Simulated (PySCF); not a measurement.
# What r²SCAN and TPSSh cost for PrH4O4

PrH4O4 has 9 atoms, and is taken here as neutral and with spin multiplicity 1. A run at the TPSSh level (106 basis functions) took 9.6 s in PySCF, on 2 threads of an Arm Neoverse V2, building on an earlier run. Every run below took under ten seconds.

Neighbour distances: Pr–O 2.06 Å, O–H 0.96 Å. Single points with forces, computed with PySCF 2.14.0. Settings: Pr lcecp-2-SVP with ECP47, O def2-SVP, H def2-SVP (106 functions); density fitting; one f electron in the core, outside the multiplicity; started from an earlier run. Hardware for each run: 2 threads of an Arm Neoverse V2.
- r²SCAN: 9.7 s; energy −342.45004 hartree, HOMO–LUMO gap 6.89 eV
- TPSSh: 9.6 s; energy −342.56910 hartree, HOMO–LUMO gap 7.09 eV

No cost ratio is given, because of a start from an earlier run.

The TPSSh run was launched with `OMP_NUM_THREADS=2 python run.py`.

Times are wall-clock times, each measured once on a shared host, where other jobs can slow it. The results hold for the settings shown, and need not be converged.
